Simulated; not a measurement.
# CH3GeO at 3 levels of theory: results, times and hardware

CH3GeO (SMILES O=[CH][GeH2+]) has 6 atoms, and is taken here with a charge of +1 and with spin multiplicity 1. A geometry optimisation at the PBE0-D4/def2-TZVP level (128 basis functions) finished in 35 s, on 2 threads of an AMD EPYC 9R14 (Zen 4). Every run below took under a minute.

Neighbour distances at the start: Ge–C 2.22 Å, C–O 1.16 Å, Ge–H 1.56 to 1.58 Å, C–H 1.10 Å. Geometry optimisations, run with an electronic-structure code.
- BLYP-D4 (def2-SVP, 75 functions): 38 s on 1 thread of an Arm Neoverse V2; energy −2191.47186 hartree
- PBE-D4 (def2-SVP, 75 functions; unrestricted): 12 s on 2 threads of an AMD EPYC 9R45 (Zen 5); energy −2190.99187 hartree
- PBE0-D4 (def2-TZVP, 128 functions): 35 s on 2 threads of an AMD EPYC 9R14 (Zen 4); energy −2191.43523 hartree

No ratio to PBE-D4/def2-SVP is drawn for PBE0-D4/def2-TZVP, since the runs differ in hardware and settings.

The PBE0-D4/def2-TZVP run was launched with `dft run in.yaml --threads 2 --pin off --events-out ev --progress --plain --max-ram 4352MiB`.

Each time is the wall time of a single run on a shared host, where other jobs can slow it. The times of the program are those of a development build of December 2026. Unless noted, its times include a search for a lower state from other starts. Results belong to these settings; their convergence is not shown here.
